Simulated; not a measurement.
The cost of calculations on C4H6O5

C4H6O5 (SMILES O=COC1OCOCO1) has 15 atoms, and is taken here as neutral and with spin multiplicity 1. A run at the r²SCAN-D4/def2-SVP level (156 basis functions) took 2.2 s, on 4 threads of an Arm Neoverse V1.

Neighbour distances: C–O 1.19 to 1.43 Å, C–H 1.09 to 1.11 Å. Single points, run with an electronic-structure code. Each one ran with 4 threads of an Arm Neoverse V1.

Method     Basis                     Energy (hartree)  Wall time  Notes
r²SCAN-D4  def2-SVP (156 functions)  −531.45973        2.2 s      no search from other starts
HF         STO-3G (51 functions)     −522.32932        0.26 s

No ratio is drawn from the two times, since the runs differ in settings.

The r²SCAN-D4/def2-SVP run was launched with:
    dft run input.yaml --threads 4 --pin off --max-ram 7830MiB --events-out events.jsonl --progress --plain --runs-dir runs

Each time is the wall time of a single run on a shared host, where other jobs can slow it. The program was a development build of December 2026, and later builds may differ in speed. Unless noted, its times include a search for a lower state from other starts. Results belong to these settings; their convergence is not shown here.
